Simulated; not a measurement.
# What PBE and HSE06 cost for Al48SbN47

The system is a supercell of composition Al48SbN47. A run at the HSE06 level (96 atoms, 1×1×1 shifted k mesh) finished in 19 s, on one NVIDIA H100 GPU and 4 threads of an AMD EPYC 7R13 (Zen 3), building on an earlier run.

Cell: 96 atoms, edges of 10.842, 10.842 and 10.035 Å, angles of 90°, 90° and 120°, 10.64 Å³ per atom. Single points with forces, computed with an electronic-structure code. Settings: no spin polarisation. Each run used one NVIDIA H100 GPU and 4 threads of an AMD EPYC 7R13 (Zen 3).
- PBE (plane waves to 420 eV with PAW (an earlier set); 2×2×2 shifted mesh; started from an earlier run; also populations and analysis of states): 5.8 s; gap 3.11 eV, largest force 0.036 eV/Å
- r²SCAN (plane waves to 500 eV with PAW (an earlier set); 1×1×1 shifted mesh): 2.8 s; gap 4.02 eV, largest force 0.152 eV/Å
- HSE06 (plane waves to 420 eV with PAW (an earlier set); 1×1×1 shifted mesh; started from an earlier run; also populations and analysis of states): 19 s; gap 4.57 eV, largest force 0.103 eV/Å

No ratio to PBE is drawn for r²SCAN or HSE06, since the runs differ in settings.

Times are wall-clock times, each measured once on a shared host, where other jobs can slow it. Other jobs may have used the GPU too. The times of the program are those of a development build of December 2026. Gaps lie between the cell's highest filled and lowest empty level on the k mesh. The results hold for the settings shown, and need not be converged.
